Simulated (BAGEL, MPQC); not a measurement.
# How long does MP2 take for CH5GeS?

CH5GeS has 8 atoms, and is taken here with a charge of +1 and with spin multiplicity 1. A run at the MP2/cc-pVDZ level (84 basis functions) finished in 76 s in MPQC, on 1 thread of an Intel Xeon 6975P-C (Granite Rapids), building on an earlier run. Every run below took under five minutes.

Neighbour distances: Ge–S 2.21 Å, C–S 1.81 Å, Ge–H 1.55 Å, C–H 1.09 Å. Single points, computed with BAGEL 1.2.2. Settings: cc-pVDZ (84 functions); density fitting with qzvpp-jkfit. Each run used 1 thread of an Arm Neoverse V2.

| Method | Energy (hartree) | HOMO–LUMO gap (eV) | Wall time |
| --- | --- | --- | --- |
| HF | −2513.34600 | 8.75 | 2.4 s |
| B3LYP | −2516.03203 | 3.07 | 13 s |
| PBE0 | −2515.51399 | 3.46 | 13 s |

No ratio to HF is drawn for B3LYP or PBE0, because of a very short run.

The geometry is the same as above. Single points, run with MPQC 2.3.1. Settings: cc-pVDZ (84 functions); started from an earlier run. Each one ran with 1 thread of an Intel Xeon 6975P-C (Granite Rapids).

| Method | Energy (hartree) | Correlation energy (hartree) | HOMO–LUMO gap (eV) | Wall time | Notes |
| --- | --- | --- | --- | --- | --- |
| HF | −2513.34607 | – | 8.75 | 71 s |  |
| MP2 | −2513.73020 | −0.38413 | – | 76 s | 15 frozen orbitals |

No ratio is drawn from the two times, because of a start from an earlier run.

The MP2 run was launched with `mpqc input.in > input.out`.

Each time is the wall time of a single run on a shared host, where other jobs can slow it. The results hold for the settings shown, and need not be converged.
